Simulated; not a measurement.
# How long does r²SCAN take for Ru2GaAl4?

The system is a crystal of composition Ru2GaAl4. A run at the r²SCAN level (7 atoms, 6×6×8 k mesh) finished in 57 s, on 1 thread of an Arm Neoverse V1. Every run below took under five minutes.

Cell: 7 atoms, space group C2/m, edges of 5.053, 5.053 and 4.382 Å, angles of 92°, 92° and 96.3°, 15.87 Å³ per atom. Single points with forces and stress, run with an electronic-structure code. Settings: a 6×6×8 k mesh; no spin polarisation. Hardware for each run: 1 thread of an Arm Neoverse V1.

| Method | Basis | Gap (eV) | Pressure (GPa) | Largest force (eV/Å) | Wall time | Notes |
| --- | --- | --- | --- | --- | --- | --- |
| PBE | PAW, 420 eV | none | 0.0 | 0.004 | 3.4 min | also bands on a path, DOS, Bader charges, populations and fields on a grid |
| r²SCAN | PAW, 500 eV | none | −3.1 | 0.097 | 57 s |  |

No ratio is drawn from the two times, since the runs differ in settings.

The r²SCAN run was launched with `dft run input.yaml --threads 1 --pin off --max-ram 2560MiB --backend cpu --events-out ev --progress --plain --runs-dir out`.

Each time is the wall time of a single run on a shared host, where other jobs can slow it. The times of the program are those of a development build of December 2026. Results belong to these settings; their convergence is not shown here.
